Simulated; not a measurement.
# How long does CAM-B3LYP take for C4H3F7?

C4H3F7 (SMILES FC(F)C(F)(F)CC(F)(F)F) has 14 atoms, and is taken here as neutral and with spin multiplicity 3, which need not be its ground state. A run at the CAM-B3LYP/def2-mTZVP level (218 basis functions) took 38 s, on 4 threads of an AMD EPYC 7R13 (Zen 3). Every run below took under a minute.

Neighbour distances: C–F 1.33 to 1.35 Å, C–C 1.51 to 1.54 Å, C–H 1.09 Å. Single point, computed with an electronic-structure code. Settings: pcseg-2 (372 functions); unrestricted. RPBE took 42 s on one NVIDIA H100 GPU and 4 threads of an AMD EPYC 7R13 (Zen 3). Result: energy −853.11512 hartree.

Another geometry was used too. Neighbour distances: C–F 1.28 to 1.30 Å, C–C 1.45 to 1.47 Å, C–H 1.05 Å. The geometry need not be a minimum. Single point with forces, computed with an electronic-structure code. Settings: def2-mTZVP (218 functions); restricted open-shell. CAM-B3LYP took 38 s on 4 threads of an AMD EPYC 7R13 (Zen 3). Result: energy −852.85345 hartree, dipole 3.05 D.

The CAM-B3LYP/def2-mTZVP run was launched with `dft run in.yaml --threads 4 --pin off --events-out ev --progress --plain --max-ram 66560MiB --backend cpu`.

Times are wall-clock times, each measured once on a shared host, where other jobs can slow it. Other jobs may have used the GPU too. The program was a development build of December 2026, and later builds may differ in speed. Unless noted, its times include a search for a lower state from other starts. Results belong to these settings; their convergence is not shown here.
